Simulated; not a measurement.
# C2H2ClSi at 2 levels of theory: results, times and hardware

C2H2ClSi (SMILES C=[Si]=[C]Cl) has 6 atoms, and is taken here as neutral and with spin multiplicity 2. A geometry optimisation at the PBE0-D4/def2-SVP level (74 basis functions) took 35 s, on 1 thread of an Arm Neoverse V1. Every run below took under a minute.

Neighbour distances at the start: C–Cl 1.65 Å, Si–C 1.72 to 1.77 Å, C–H 1.10 Å. Geometry optimisation, computed with an electronic-structure code. Settings: def2-SVP (74 functions); unrestricted. PBE0-D4 took 35 s on 1 thread of an Arm Neoverse V1. Result: energy −826.26681 hartree, dipole 0.39 D.

⟨S²⟩ of the unrestricted determinant reaches 1.15, against 0.75 for a pure spin state.

Neighbour distances at the start: C–Cl 1.73 Å, Si–C 1.76 to 1.77 Å, C–H 1.08 Å. Geometry optimisation, computed with an electronic-structure code. Settings: STO-3G (30 functions); unrestricted. PBE-D4 took 28 s on 1 thread of an Arm Neoverse V1. Result: energy −817.13372 hartree, dipole 1.77 D.

The PBE0-D4/def2-SVP run was launched with `dft run input.yaml --threads 1 --pin off --max-ram 2560MiB --backend cpu --events-out ev --progress --plain --runs-dir out`.

Each time is the wall time of a single run on a shared host, where other jobs can slow it. The program was a development build of December 2026, and later builds may differ in speed. Unless noted, its times include a search for a lower state from other starts. Results belong to these settings; their convergence is not shown here.
